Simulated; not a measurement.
GeSiH6S at 3 levels of theory: results, times and hardware

GeSiH6S (SMILES [SiH3][SH]=[GeH2]) has 9 atoms, and is taken here as neutral and with spin multiplicity 1. A geometry optimisation at the PBE0/def2-SVP level (98 basis functions) needed 45 s, on 2 threads of an Arm Neoverse N1. Every run below took under a minute.

Neighbour distances include: Ge–S 2.54 Å, Si–S 2.20 Å, Ge–H 1.62 to 1.66 Å, S–H 1.33 Å. Single points, run with an electronic-structure code. Each one ran with 2 threads of an Arm Neoverse V2.

Method     Basis                    Energy (hartree)  Wall time  Notes
r²SCAN-D4  def2-SVP (98 functions)  −2767.72680       1.6 s      no search from other starts
HF         STO-3G (42 functions)    −2733.95857       0.16 s

No ratio is drawn from the two times, since the runs differ in settings.

Neighbour distances at the start include: Ge–S 2.22 Å, Si–S 2.08 Å, Ge–H 1.58 to 1.60 Å, S–H 1.38 Å. Geometry optimisation, run with an electronic-structure code. Settings: def2-SVP (98 functions). PBE0 took 45 s on 2 threads of an Arm Neoverse N1. Result: energy −2767.25870 hartree, dipole 3.89 D.

The PBE0/def2-SVP run was launched with:
    dft run input.yaml --threads 2 --pin off --max-ram 3072MiB --backend cpu --events-out ev --progress --plain --runs-dir out

Each time is the wall time of a single run on a host shared with other jobs, which makes it rough. The program was a development build of December 2026, and later builds may differ in speed. Unless noted, its times include a search for a lower state from other starts. Results belong to these settings; their convergence is not shown here.
